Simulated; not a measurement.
GaAlNH at 12 levels of theory: results, times and hardware

GaAlNH has 4 atoms, and is taken here with a charge of +1 and with spin multiplicity 4, which need not be its ground state. A run at the CCSDT(Q)/cc-pVDZ level (64 basis functions) needed 6.0 min, on 1 thread of an Arm Neoverse V1. Every run below took under ten minutes.

Neighbour distances: Ga–Al 2.59 Å, Al–N 1.72 Å, N–H 1.02 Å. Single points, run with an electronic-structure code. Settings: unrestricted. Each run used 1 thread of an Arm Neoverse V1.

Method    Basis                   Energy (hartree)  Correlation energy (hartree)  Wall time  Notes
PBE       cc-pVDZ (64 functions)  −2221.72762       –                             27 s
B97M-V    cc-pVDZ (64 functions)  −2221.77814       –                             1.7 min
r²SCAN    cc-pVDZ (64 functions)  −2222.15066       –                             67 s       also forces
HF        cc-pVDZ (64 functions)  −2219.85468       –                             16 s
B3LYP     cc-pVDZ (64 functions)  −2222.28847       –                             19 s
PBE0      cc-pVDZ (64 functions)  −2221.78980       –                             24 s       also forces
ωB97X-V   cc-pVDZ (64 functions)  −2221.96372       –                             94 s
B2PLYP    cc-pVDZ (64 functions)  −2221.63248       –                             32 s       20 frozen orbitals
MP2       STO-3G (33 functions)   −2194.18946       −0.05070                      10 s       20 frozen orbitals
RPA@PBE   cc-pVDZ (64 functions)  −2220.19999       −0.38598                      31 s       20 frozen orbitals
BCCD(T)   cc-pVDZ (64 functions)  −2220.08948       −0.23481                      60 s       20 frozen orbitals
CCSDT(Q)  cc-pVDZ (64 functions)  −2220.09209       −0.23741                      6.0 min    20 frozen orbitals

No ratio to PBE/cc-pVDZ is drawn for the higher levels, because of different settings or searches for a lower state.

The CCSDT(Q)/cc-pVDZ run was launched with:
    dft run in.yaml --threads 1 --pin off --events-out ev --progress --plain --max-ram 2393MiB

Each time is the wall time of a single run on a host shared with other jobs, which makes it rough. The program was a development build of December 2026, and later builds may differ in speed. Unless noted, its times include a search for a lower state from other starts. Results belong to these settings; their convergence is not shown here.
